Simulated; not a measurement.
# C7H18AgOP: results and run times by method

C7H18AgOP (SMILES CC[P+](CC)(CC)[Ag-][O]C) has 28 atoms, and is taken here as neutral and with spin multiplicity 1. A run at the CCSD(T)/def2-TZVPP level (598 basis functions) finished in 97 s, on one NVIDIA H100 GPU and 11 threads of an AMD EPYC 7R13 (Zen 3). Every run below took under five minutes.

Neighbour distances include: Ag–P 2.30 Å, Ag–O 1.99 Å, C–P 1.83 Å, C–O 1.38 Å. Single points, run with an electronic-structure code. Settings: core potential. Each run used one NVIDIA H100 GPU and 11 threads of an AMD EPYC 7R13 (Zen 3).

| Method | Basis | Energy (hartree) | Correlation energy (hartree) | HOMO–LUMO gap (eV) | Dipole (D) | Wall time | Notes |
| --- | --- | --- | --- | --- | --- | --- | --- |
| BLYP-D4 | def2-TZVPP (598 functions) | −841.16348 | – | 3.11 | – | 2.1 s |  |
| revPBE-D4 | def2-TZVPP (598 functions) | −841.28951 | – | 3.14 | – | 2.4 s |  |
| B97M-V | def2-TZVPP (598 functions) | −841.22383 | – | 3.40 | – | 3.2 s |  |
| r²SCAN-D4 | def2-TZVPP (598 functions) | −841.15537 | – | 3.56 | 8.45 | 2.8 s | also forces |
| HSE06-D4 | def2-TZVPP (598 functions) | −840.76112 | – | 4.36 | – | 2.4 s |  |
| PBE0-D4 | def2-TZVPP (598 functions) | −840.79217 | – | 5.12 | – | 2.2 s |  |
| ωB97X-V | def2-TZVPP (598 functions) | −841.15025 | – | 9.20 | – | 2.9 s |  |
| B2PLYP | def2-TZVPP (598 functions) | −840.79710 | – | – | – | 3.3 s | 13 frozen orbitals |
| MP2 | def2-QZVPP (1154 functions) | −839.99880 | −2.55271 | – | – | 6.0 s | 13 frozen orbitals |
| RPA@PBE | def2-TZVPP (598 functions) | −840.96984 | −3.67952 | – | – | 3.9 s | 13 frozen orbitals |
| CCSD(T) | def2-TZVPP (598 functions) | −839.91684 | −2.50018 | – | – | 97 s | 13 frozen orbitals |

No ratio to BLYP-D4/def2-TZVPP is drawn for the higher levels, because of different settings or a GPU on a shared host.

The CCSD(T)/def2-TZVPP run was launched with `dft run in.yaml --threads 11 --pin off --events-out ev --progress --plain --max-ram 110592MiB --backend cuda --devices 0, --max-vram 75GiB`.

Each time is the wall time of a single run on a shared host, where other jobs can slow it. The program was a development build of December 2026, and later builds may differ in speed. Unless noted, its times include a search for a lower state from other starts. The results hold for the settings shown, and need not be converged.
